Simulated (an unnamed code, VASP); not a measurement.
Ta2Si: results and run times by method

The system is a crystal of composition Ta2Si. A run at the HSE06 level (6 atoms, 6×6×6 k mesh) took 20 min in the unnamed code, on 2 threads of an Arm Neoverse V1.

Cell: 6 atoms, space group I4/mcm, edges of 5.063 Å, angles of 104.6°, 104.6° and 119.7°, 16.24 Å³ per atom. Single points with forces, stress and fields on a grid, run with the unnamed code. Settings: no spin polarisation.

Method  Basis        k mesh    Gap (eV)  Pressure (GPa)  Largest force (eV/Å)  Wall time  Hardware                                        Notes
PBE     PAW, 420 eV  14×14×14  none      0.0             0.008                 55 s       1 thread, Arm Neoverse V2
r²SCAN  PAW, 500 eV  10×10×10  none      −3.2            0.068                 3.3 min    1 thread, Intel Xeon Platinum 8375C (Ice Lake)  also bands on a path, DOS, Bader charges and populations
HSE06   PAW, 420 eV  6×6×6     none      −3.7            0.207                 20 min     2 threads, Arm Neoverse V1                      also bands on a path, DOS and populations

No ratio to PBE is drawn for r²SCAN or HSE06, since the runs differ in hardware and settings.

Another cell: 6 atoms, space group I4/mcm, edges of 5.044 Å, angles of 104.5°, 104.5° and 120°, 16.04 Å³ per atom. Single points with forces and stress, computed with VASP 6.6.1. Settings: plane waves to 520 eV with PAW (Si, Ta_pv); no spin polarisation.

Method  k mesh    Gap (eV)  Pressure (GPa)  Largest force (eV/Å)  Hardware                                               Notes
PBEsol  12×12×12  none      −2.9            0.061                 1 MPI rank, Intel Xeon Platinum 8259CL (Cascade Lake)  also fields on a grid
r²SCAN  10×10×10  none      0.0             0.008                 1 MPI rank, Intel Xeon Platinum 8259CL (Cascade Lake)
r²SCAN  10×10×10  none      0.0             0.002                 1 × NVIDIA H100 + 1 MPI rank, AMD EPYC 7R13 (Zen 3)

The starting cell is the same as just above. Relaxations of cell and atoms, run with the unnamed code. Settings: a 10×10×10 k mesh; no spin polarisation. Each one ran with 1 thread of an Intel Xeon Platinum 8375C (Ice Lake).

Method  Basis        Relaxed volume (Å³/atom)  Gap (eV)  Wall time
PBE     PAW, 420 eV  16.24                     none      93 s
r²SCAN  PAW, 500 eV  16.01                     none      2.1 min

No cost ratio is given, since the runs differ in settings.

The HSE06 run was launched with:
    dft run input.yaml --threads 2 --pin off --max-ram 5120MiB --backend cpu --events-out ev --progress --plain --runs-dir out

Times are wall-clock times, each measured once on a shared host, where other jobs can slow it. The times of the unnamed code are those of a development build of December 2026. Results belong to these settings; their convergence is not shown here.
